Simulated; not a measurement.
# ZnSi2H4: results and run times by method

ZnSi2H4 has 7 atoms, and is taken here as neutral and with spin multiplicity 1. A run at the r²SCAN-D4/def2-SVP level (87 basis functions) took 1.1 s, on 1 thread of an AMD EPYC 9R45 (Zen 5).

Neighbour distances: Zn–Si 2.42 Å, Si–Si 2.28 Å, Si–H 1.49 to 1.51 Å. Single points, run with an electronic-structure code. Hardware for each run: 1 thread of an AMD EPYC 9R45 (Zen 5).
- r²SCAN-D4 (def2-SVP, 87 functions; no search from other starts): 1.1 s; energy −2360.16889 hartree, HOMO–LUMO gap 0.74 eV
- HF (STO-3G, 40 functions): 0.74 s; energy −2330.66357 hartree

No ratio is drawn from the two times, since the runs differ in settings.

The r²SCAN-D4/def2-SVP run was launched with `dft run input.yaml --threads 1 --pin off --max-ram 2610MiB --events-out events.jsonl --progress --plain --runs-dir runs`.

Each time is the wall time of a single run on a host shared with other jobs, which makes it rough. The times of the program are those of a development build of December 2026. Unless noted, its times include a search for a lower state from other starts. Results belong to these settings; their convergence is not shown here.
